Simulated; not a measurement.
# How long does r²SCAN take for TlBi?

The system is a crystal of composition TlBi. A run at the r²SCAN level (4 atoms, 8×8×10 k mesh) took 54 s, on 1 thread of an Arm Neoverse V2. Every run below took under a minute.

Starting cell: 4 atoms, space group P4/nmm, edges of 5.016, 5.016 and 5.056 Å, angles of 90°, 31.80 Å³ per atom. Relaxation of cell and atoms, computed with an electronic-structure code. Settings: plane waves to 420 eV with PAW; a 4×4×4 k mesh; no spin polarisation. PBE took 22 s on 1 thread of an Intel Xeon 6975P-C (Granite Rapids). Result: relaxed volume 32.28 Å³/atom, no gap.

Another cell: 4 atoms, space group P4/nmm, edges of 4.977, 4.977 and 4.857 Å, angles of 90°, 30.08 Å³ per atom. Single point with forces, stress and fields on a grid, computed with an electronic-structure code. Settings: plane waves to 500 eV with PAW; an 8×8×10 k mesh; no spin polarisation. r²SCAN took 54 s on 1 thread of an Arm Neoverse V2. Result: no gap, pressure 3.1 GPa, largest force 0.552 eV/Å.

The forces show that the atoms are well away from equilibrium.

The r²SCAN run was launched with `dft run input.yaml --threads 1 --pin off --max-ram 2560MiB --backend cpu --events-out ev --progress --plain --runs-dir out`.

Times are wall-clock times, each measured once on a shared host, where other jobs can slow it. The program was a development build of December 2026, and later builds may differ in speed. The results hold for the settings shown, and need not be converged.
